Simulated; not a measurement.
# C10H15B: results and run times by method

C10H15B has 26 atoms, and is taken here as neutral and with spin multiplicity 3, which need not be its ground state. A run at the PBE0-D4/def2-TZVP level (431 basis functions) finished in 4.6 min, on 4 threads of an Arm Neoverse V1.

Neighbour distances: C–C 1.40 to 1.53 Å, B–C 1.57 to 1.58 Å, C–H 1.10 to 1.12 Å. Single points, computed with an electronic-structure code. Settings: def2-TZVP (431 functions); unrestricted; no search from other starts. Each run used 4 threads of an Arm Neoverse V1.

| Method | Energy (hartree) | Wall time | Notes |
| --- | --- | --- | --- |
| PBE-D4 | −414.40925 | 27 s | started from an earlier run |
| r²SCAN-D4 | −414.71394 | 88 s | started from an earlier run |
| PBE0-D4 | −414.46359 | 4.6 min |  |

No ratio to PBE-D4 is drawn for r²SCAN-D4 or PBE0-D4, because of different settings or a start from an earlier run.

The PBE0-D4 run was launched with `dft run in.yaml --threads 4 --pin off --events-out ev --progress --plain --max-ram 6963MiB`.

Times are wall-clock times, each measured once on a shared host, where other jobs can slow it. The times of the program are those of a development build of December 2026. Results belong to these settings; their convergence is not shown here.
